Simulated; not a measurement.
# How long does CCSD(T) take for C2H7GaOSi?

C2H7GaOSi (SMILES [SiH3][CH]1O[CH2][GaH]1) has 12 atoms, and is taken here as neutral and with spin multiplicity 1. A run at the CCSD(T)/def2-TZVPP level (281 basis functions) took 6.6 min, on 4 threads of an Arm Neoverse V1. Every run below took under ten minutes.

Neighbour distances include: Ga–C 1.99 to 2.00 Å, Si–C 1.87 Å, C–O 1.43 to 1.44 Å, Ga–H 1.56 Å. Single points, computed with an electronic-structure code. Each run used 4 threads of an Arm Neoverse V1.

| Method | Basis | Energy (hartree) | Correlation energy (hartree) | HOMO–LUMO gap (eV) | Dipole (D) | Wall time | Notes |
| --- | --- | --- | --- | --- | --- | --- | --- |
| BLYP-D4 | def2-TZVPP (281 functions) | −2370.02137 | – | 3.15 | – | 3.3 s |  |
| revPBE-D4 | def2-TZVPP (281 functions) | −2369.77165 | – | 3.27 | – | 3.2 s |  |
| B97M-V | def2-TZVPP (281 functions) | −2369.52597 | – | 3.64 | – | 15 s |  |
| r²SCAN-D4 | def2-TZVPP (281 functions) | −2369.86826 | – | 3.71 | 2.09 | 8.5 s | also forces |
| HF | def2-TZVP (220 functions) | −2366.84175 | – | – | 2.72 | 3.4 s | no search from other starts; also forces |
| BHLYP-D4 | def2-TZVPP (281 functions) | −2369.88517 | – | 7.22 | – | 6.0 s |  |
| HSE06-D4 | def2-TZVPP (281 functions) | −2369.42824 | – | 4.57 | – | 6.0 s |  |
| PBE0-D4 | def2-TZVPP (281 functions) | −2369.44420 | – | 5.34 | – | 4.9 s |  |
| PBE-QIDH | def2-TZVPP (281 functions) | −2368.98929 | – | – | – | 9.5 s | 17 frozen orbitals |
| MP2 | def2-QZVPP (540 functions) | −2368.12688 | −1.22707 | – | – | 43 s | 17 frozen orbitals |
| RPA@PBE | def2-TZVPP (281 functions) | −2368.29056 | −1.52950 | – | – | 8.0 s | 17 frozen orbitals |
| CCSD(T) | def2-TZVPP (281 functions) | −2367.85065 | −1.00699 | – | – | 6.6 min | 17 frozen orbitals |

On like hardware and at like settings, PBE-QIDH/def2-TZVPP took about 2.9 times as long as BLYP-D4/def2-TZVPP, RPA@PBE/def2-TZVPP about 2.5 times and CCSD(T)/def2-TZVPP about 120 times. No ratio to BLYP-D4/def2-TZVPP is drawn for r²SCAN-D4/def2-TZVPP or MP2/def2-QZVPP, since the runs differ in settings.

The CCSD(T)/def2-TZVPP run was launched with `dft run in.yaml --threads 4 --pin off --events-out ev --progress --plain --max-ram 10444MiB`.

Times are wall-clock times, each measured once on a shared host, where other jobs can slow it. The program was a development build of December 2026, and later builds may differ in speed. Unless noted, its times include a search for a lower state from other starts. Results belong to these settings; their convergence is not shown here.
